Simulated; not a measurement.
# The cost of calculations on SnSiH2SF

SnSiH2SF (SMILES F[SiH]1[SH]=[Sn]1) has 6 atoms, and is taken here as neutral and with spin multiplicity 2. A run at the CCSD(T)/def2-SVP level (86 basis functions) needed 16 s, on 2 threads of an Arm Neoverse V1. Every run below took under a minute.

Neighbour distances include: Sn–S 2.84 Å, Sn–Si 2.57 Å, Si–S 2.27 Å, Si–F 1.64 Å. Single points, computed with an electronic-structure code. Settings: unrestricted; core potential. Each one ran with 2 threads of an Arm Neoverse V1.

| Method | Basis | Energy (hartree) | Correlation energy (hartree) | Wall time | Notes |
| --- | --- | --- | --- | --- | --- |
| MP2 | def2-TZVPP (193 functions) | −1001.40804 | −0.83832 | 7.5 s | 15 frozen orbitals |
| CCSD(T) | def2-SVP (86 functions) | −1000.73074 | −0.54269 | 16 s | 15 frozen orbitals |

No ratio is drawn from the two times, since the runs differ in settings.

Another geometry was used too. Neighbour distances include: Sn–S 2.62 Å, Sn–Si 2.51 Å, Si–S 2.40 Å, Si–F 1.63 Å. Single point, computed with an electronic-structure code. Settings: def2-SVP (86 functions); unrestricted; no search from other starts; core potential. r²SCAN-D4 took 3.6 s on 2 threads of an Arm Neoverse V1. Result: energy −1002.78136 hartree.

The CCSD(T)/def2-SVP run was launched with `dft run input.yaml --threads 2 --pin off --max-ram 4350MiB --events-out events.jsonl --progress --plain --runs-dir runs`.

Each time is the wall time of a single run on a host shared with other jobs, which makes it rough. The program was a development build of December 2026, and later builds may differ in speed. Unless noted, its times include a search for a lower state from other starts. Results belong to these settings; their convergence is not shown here.
